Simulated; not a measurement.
# What PBEsol and r²SCAN cost for Sb2O5

The system is a crystal of composition Sb2O5. A relaxation of cell and atoms at the r²SCAN level (7 atoms, 6×6×4 k mesh) needed 34 s, on 2 threads of an Intel Xeon 6975P-C (Granite Rapids). Every run below took under a minute.

Starting cell: 7 atoms, space group Cmmm, edges of 3.611, 3.630 and 6.392 Å, angles of 90°, 106.4° and 90°, 11.48 Å³ per atom. Relaxation of cell and atoms, computed with an electronic-structure code. Settings: plane waves to 500 eV with PAW; a 6×6×4 k mesh; no spin polarisation. r²SCAN took 34 s on 2 threads of an Intel Xeon 6975P-C (Granite Rapids). Result: relaxed volume 13.53 Å³/atom, gap 0.27 eV.

Starting cell: 7 atoms, space group Cmmm, edges of 3.928, 3.806 and 6.728 Å, angles of 90°, 107° and 90°, 13.74 Å³ per atom. Relaxation of cell and atoms, run with an electronic-structure code. Settings: plane waves to 420 eV with PAW; a 10×10×6 k mesh; no spin polarisation. PBEsol took 24 s on 2 threads of an AMD EPYC 9R45 (Zen 5). Result: relaxed volume 13.78 Å³/atom, no gap.

The r²SCAN run was launched with `dft run input.yaml --threads 2 --pin off --max-ram 5120MiB --backend cpu --events-out ev --progress --plain --runs-dir out`.

Times are wall-clock times, each measured once on a host shared with other jobs, which makes it rough. The times of the program are those of a development build of December 2026. Gaps are read on the k mesh, which can miss the band edges. Results belong to these settings; their convergence is not shown here.
